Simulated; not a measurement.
# Timings for CaPb3: PBE, r²SCAN and more

The system is a crystal of composition CaPb3. A relaxation of cell and atoms at the r²SCAN level (4 atoms, 10×10×10 k mesh) finished in 91 s, on 1 thread of an Intel Xeon Platinum 8259CL (Cascade Lake). Every run below took under five minutes.

Starting cell: 4 atoms, space group Pm-3m, edges of 4.891 Å, angles of 90°, 29.25 Å³ per atom. Relaxations of cell and atoms, run with an electronic-structure code. Settings: a 10×10×10 k mesh; no spin polarisation.

| Method | Basis | Relaxed volume (Å³/atom) | Gap (eV) | Wall time | Hardware | Notes |
| --- | --- | --- | --- | --- | --- | --- |
| PBE | PAW, 420 eV | 30.56 | none | 16 s | 4 threads, Arm Neoverse V1 | also fields on a grid |
| PBEsol | PAW, 420 eV | 28.72 | none | 42 s | 1 thread, Arm Neoverse V2 | also fields on a grid |
| r²SCAN | PAW, 500 eV | 29.66 | none | 91 s | 1 thread, Intel Xeon Platinum 8259CL (Cascade Lake) |  |

No ratio to PBE is drawn for r²SCAN, since the runs differ in hardware and settings.

The r²SCAN run was launched with `dft run input.yaml --threads 1 --pin off --max-ram 2560MiB --backend cpu --events-out ev --progress --plain --runs-dir out`.

Each time is the wall time of a single run on a host shared with other jobs, which makes it rough. The times of the program are those of a development build of December 2026. Results belong to these settings; their convergence is not shown here.
